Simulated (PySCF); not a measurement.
# Timings for C3CeN3: PBE, ωB97X and more

C3CeN3 has 7 atoms, and is taken here with a charge of +1 and with spin multiplicity 1. A run at the ωB97X level (114 basis functions) needed 8.5 s in PySCF, on 2 threads of an Arm Neoverse V1, building on an earlier run. Every run below took under ten seconds.

Neighbour distances: Ce–N 3.44 Å, Ce–C 2.27 Å, C–N 1.17 Å. Single points with forces, computed with PySCF 2.14.0. Settings: Ce lcecp-2-SVP with ECP46, C def2-SVP, N def2-SVP (114 functions); density fitting; started from an earlier run. Each run used 2 threads of an AMD EPYC 9B45 (Zen 5).
- PBE: 4.8 s; energy −316.25446 hartree, HOMO–LUMO gap 2.86 eV
- M06-L: 6.5 s; energy −316.51106 hartree, HOMO–LUMO gap 3.29 eV

No cost ratio is given, because of a start from an earlier run.

Another geometry was used too. Neighbour distances: Ce–N 2.13 Å, Ce–C 3.33 Å, C–N 1.20 Å. Single points with forces, computed with PySCF 2.14.0. Settings: Ce lcecp-2-SVP with ECP46, N def2-SVP, C def2-SVP (114 functions); density fitting; started from an earlier run. Each run used 2 threads of an Arm Neoverse V1.
- HF: 3.6 s; energy −314.53909 hartree, HOMO–LUMO gap 11.50 eV
- ωB97X: 8.5 s; energy −316.49177 hartree, HOMO–LUMO gap 9.07 eV

No ratio is drawn from the two times, because of a start from an earlier run.

The ωB97X run was launched with `OMP_NUM_THREADS=2 python run.py`.

Times are wall-clock times, each measured once on a host shared with other jobs, which makes it rough. Results belong to these settings; their convergence is not shown here.
